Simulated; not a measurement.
# What r²SCAN and CCSD(T) cost for CPSSi

CPSSi (SMILES S=C1[Si]=P1) has 4 atoms, and is taken here as neutral and with spin multiplicity 2. A run at the CCSD(T)/def2-SVP level (68 basis functions) needed 9.0 s, on 1 thread of an Arm Neoverse V1.

Neighbour distances: Si–P 2.20 Å, C–S 1.62 Å, C–P 1.75 Å, Si–C 1.96 Å. Single points, computed with an electronic-structure code. Settings: unrestricted. Each run used 1 thread of an Arm Neoverse V1.

| Method | Basis | Energy (hartree) | Correlation energy (hartree) | Dipole (D) | Wall time | Notes |
| --- | --- | --- | --- | --- | --- | --- |
| PBE0 | def2-TZVPD (169 functions) | −1066.69344 | – | 1.04 | 17 s | also forces |
| MP2 | def2-TZVPP (157 functions) | −1065.58681 | −0.54283 | – | 36 s | 16 frozen orbitals |
| CCSD(T) | def2-SVP (68 functions) | −1065.13200 | −0.48924 | – | 9.0 s | 16 frozen orbitals |

No ratio to PBE0/def2-TZVPD is drawn for MP2/def2-TZVPP or CCSD(T)/def2-SVP, since the runs differ in settings.

Another geometry was used too. Neighbour distances: Si–P 2.22 Å, C–S 1.61 Å, C–P 1.70 Å, Si–C 2.01 Å. Single point, computed with an electronic-structure code. Settings: def2-SVP (68 functions); unrestricted; no search from other starts. r²SCAN-D4 took 4.2 s on 1 thread of an Arm Neoverse V1. Result: energy −1066.63512 hartree.

The CCSD(T)/def2-SVP run was launched with `dft run input.yaml --threads 1 --pin off --max-ram 2610MiB --events-out events.jsonl --progress --plain --runs-dir runs`.

Each time is the wall time of a single run on a shared host, where other jobs can slow it. The times of the program are those of a development build of December 2026. Unless noted, its times include a search for a lower state from other starts. Results belong to these settings; their convergence is not shown here.
